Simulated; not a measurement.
# The cost of calculations on VBiO4

VBiO4 has 6 atoms, and is taken here as neutral and with spin multiplicity 3, which need not be its ground state. A run at the CCSD(T)/def2-SVP level (113 basis functions) needed 86 s, on 4 threads of an Arm Neoverse V1, building on an earlier run. Every run below took under five minutes.

Neighbour distances: V–Bi 2.86 Å, Bi–O 2.16 Å, V–O 1.65 to 1.78 Å. Single points, run with an electronic-structure code. Settings: unrestricted; no search from other starts; core potential; started from an earlier run. Each run used 4 threads of an Arm Neoverse V1.

| Method | Basis | Energy (hartree) | Correlation energy (hartree) | Wall time | Notes |
| --- | --- | --- | --- | --- | --- |
| PBE-D4 | def2-TZVP (219 functions) | −1459.32767 | – | 5.5 s |  |
| r²SCAN-D4 | def2-TZVP (219 functions) | −1459.73291 | – | 12 s |  |
| HF | def2-TZVP (219 functions) | −1456.00539 | – | 17 s |  |
| BHLYP-D4 | def2-TZVP (219 functions) | −1459.39493 | – | 25 s |  |
| PBE0-D4 | def2-TZVP (219 functions) | −1459.22547 | – | 10 s |  |
| MP2 | def2-TZVP (219 functions) | −1457.77271 | −1.76730 | 13 s | 13 frozen orbitals |
| CCSD(T) | def2-SVP (113 functions) | −1456.74834 | −1.27851 | 86 s | 13 frozen orbitals |

No ratio to PBE-D4/def2-TZVP is drawn for the higher levels, because of different settings or a start from an earlier run. ⟨S²⟩ of the unrestricted determinant reaches 2.74, against 2.00 for a pure spin state. The T1 diagnostic reaches 0.062, so coupled cluster is less dependable here than usual.

The CCSD(T)/def2-SVP run was launched with `dft run in.yaml --threads 4 --pin off --events-out ev --progress --plain --max-ram 4787MiB`.

Times are wall-clock times, each measured once on a host shared with other jobs, which makes it rough. The times of the program are those of a development build of December 2026. Results belong to these settings; their convergence is not shown here.
